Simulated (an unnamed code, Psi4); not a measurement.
# TaH2O3F: results and run times by method

TaH2O3F (SMILES [O]=[Ta]([OH])([OH])[F]) has 7 atoms, and is taken here as neutral and with spin multiplicity 1. A run at the CCSD(T)/def2-TZVPP level (208 basis functions) took 5.5 min in the unnamed code, on 4 threads of an AMD EPYC.

Neighbour distances: Ta–F 1.88 Å, Ta–O 1.72 to 1.90 Å, O–H 0.96 Å. Single points, run with the unnamed code. Settings: core potential. Each run used 4 threads of an AMD EPYC.

| Method | Basis | Energy (hartree) | Correlation energy (hartree) | HOMO–LUMO gap (eV) | Dipole (D) | Wall time | Notes |
| --- | --- | --- | --- | --- | --- | --- | --- |
| BLYP-D4 | def2-TZVPP (208 functions) | −384.13956 | – | 6.45 | – | 8.1 s |  |
| revPBE-D4 | def2-TZVPP (208 functions) | −384.14005 | – | 6.50 | – | 8.0 s |  |
| B97M-V | def2-TZVPP (208 functions) | −384.06476 | – | 7.10 | – | 16 s |  |
| r²SCAN-D4 | def2-TZVPP (208 functions) | −384.05743 | – | 7.03 | 2.25 | 12 s | also forces |
| BHLYP-D4 | def2-TZVPP (208 functions) | −383.89384 | – | 11.05 | – | 10 s |  |
| HSE06-D4 | def2-TZVPP (208 functions) | −383.80545 | – | 8.20 | – | 12 s |  |
| PBE0-D4 | def2-TZVPP (208 functions) | −383.82024 | – | 8.99 | – | 11 s |  |
| PBE-QIDH | def2-TZVPP (208 functions) | −383.68693 | – | – | – | 21 s | 4 frozen orbitals |
| MP2 | def2-QZVPP (369 functions) | −383.52910 | −1.51726 | – | – | 29 s | 4 frozen orbitals |
| RPA@PBE | def2-TZVPP (208 functions) | −383.91946 | −2.01299 | – | – | 9.5 s | 4 frozen orbitals |
| CCSD(T) | def2-TZVPP (208 functions) | −383.40728 | −1.41120 | – | – | 5.5 min | 4 frozen orbitals |

At the same numerical settings on the same kind of machine, RPA@PBE/def2-TZVPP took about 0.61 times as long as B97M-V/def2-TZVPP, and CCSD(T)/def2-TZVPP about 21 times. A ratio under one can come from fewer iterations or a quieter host. No ratio to B97M-V/def2-TZVPP is drawn for the other higher levels, because of different settings or possibly different loads on the hosts.

Neighbour distances: Ta–F 1.88 Å, Ta–O 1.72 to 1.90 Å, O–H 0.96 Å. Single points, computed with Psi4 1.11. Settings: density fitting; core potential. Each run used 2 threads of an Intel Xeon Platinum 8259CL (Cascade Lake).

| Method | Basis | Energy (hartree) | Correlation energy (hartree) | HOMO–LUMO gap (eV) | Dipole (D) | Notes |
| --- | --- | --- | --- | --- | --- | --- |
| PBE-D4 | def2-TZVPP (208 functions) | −383.88584 | – | 6.48 | 2.22 |  |
| r²SCAN-D4 | def2-TZVPP (208 functions) | −384.05737 | – | 7.02 | 2.26 |  |
| B3LYP-D4 | def2-TZVPP (208 functions) | −384.19589 | – | 8.38 | 2.29 |  |
| MP2 | def2-QZVPP (369 functions) | −383.52881 | −1.51712 | – | – | 4 frozen orbitals; density fitting for correlation |
| CCSD(T) | def2-TZVPP (208 functions) | −383.40807 | −1.41210 | – | – | 4 frozen orbitals; density fitting for correlation |

No ratio to PBE-D4/def2-TZVPP is drawn for the higher levels, since the runs differ in settings.

The CCSD(T)/def2-TZVPP (unnamed code) run was launched with `dft run in.yaml --threads 4 --pin off --events-out ev --progress --plain --max-ram 10444MiB`.

Each time is the wall time of a single run on a shared host, where other jobs can slow it. The times of the unnamed code are those of a development build of December 2026. Unless noted, its times include a search for a lower state from other starts. The results hold for the settings shown, and need not be converged.
